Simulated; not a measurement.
# How long does r²SCAN take for C3H2SZn?

C3H2SZn has 7 atoms, and is taken here as neutral and with spin multiplicity 1. A run at the r²SCAN-D4/def2-SVP level (101 basis functions) finished in 3.0 s, on 2 threads of an Intel Xeon at 2.5 GHz (Skylake/Cascade Lake). Every run below took under ten seconds.

Neighbour distances: Zn–C 2.10 to 2.41 Å, C–S 1.60 Å, C–C 1.34 to 1.43 Å, C–H 1.08 Å. Single points, computed with an electronic-structure code. Each one ran with 2 threads of an Intel Xeon at 2.5 GHz (Skylake/Cascade Lake).

| Method | Basis | Energy (hartree) | HOMO–LUMO gap (eV) | Wall time | Notes |
| --- | --- | --- | --- | --- | --- |
| r²SCAN-D4 | def2-SVP (101 functions) | −2292.42053 | 1.78 | 3.0 s | no search from other starts |
| HF | STO-3G (44 functions) | −2263.72549 | – | 5.4 s |  |

No cost ratio is given, since the runs differ in settings.

The r²SCAN-D4/def2-SVP run was launched with `dft run input.yaml --threads 2 --pin off --max-ram 4350MiB --events-out events.jsonl --progress --plain --runs-dir runs`.

Times are wall-clock times, each measured once on a shared host, where other jobs can slow it. The times of the program are those of a development build of December 2026. Unless noted, its times include a search for a lower state from other starts. The results hold for the settings shown, and need not be converged.
